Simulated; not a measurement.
# The cost of calculations on SiNH2O

SiNH2O (SMILES [NH2+]=[Si]=O) has 5 atoms, and is taken here with a charge of +1 and with spin multiplicity 3, which need not be its ground state. A run at the PBE0/def2-TZVPD level (138 basis functions) needed 15 s, on 1 thread of an AMD EPYC 7R43 (Zen 3). Every run below took under a minute.

Neighbour distances: Si–O 1.53 Å, Si–N 1.65 Å, N–H 1.03 Å. Single point, run with an electronic-structure code. Settings: def2-TZVPD (138 functions); unrestricted. PBE0 took 15 s on 1 thread of an AMD EPYC 7R43 (Zen 3). Result: energy −420.03133 hartree.

Another geometry was used too. Neighbour distances: Si–O 1.48 Å, Si–N 1.65 Å, N–H 1.02 Å. Single point, run with an electronic-structure code. Settings: def2-SVP (56 functions); unrestricted; no search from other starts. r²SCAN-D4 took 1.8 s on 1 thread of an AMD EPYC 7R43 (Zen 3). Result: energy −419.92660 hartree.

The PBE0/def2-TZVPD run was launched with `dft run input.yaml --threads 1 --pin off --max-ram 2610MiB --events-out events.jsonl --progress --plain --runs-dir runs`.

Times are wall-clock times, each measured once on a host shared with other jobs, which makes it rough. The times of the program are those of a development build of December 2026. Unless noted, its times include a search for a lower state from other starts. The results hold for the settings shown, and need not be converged.
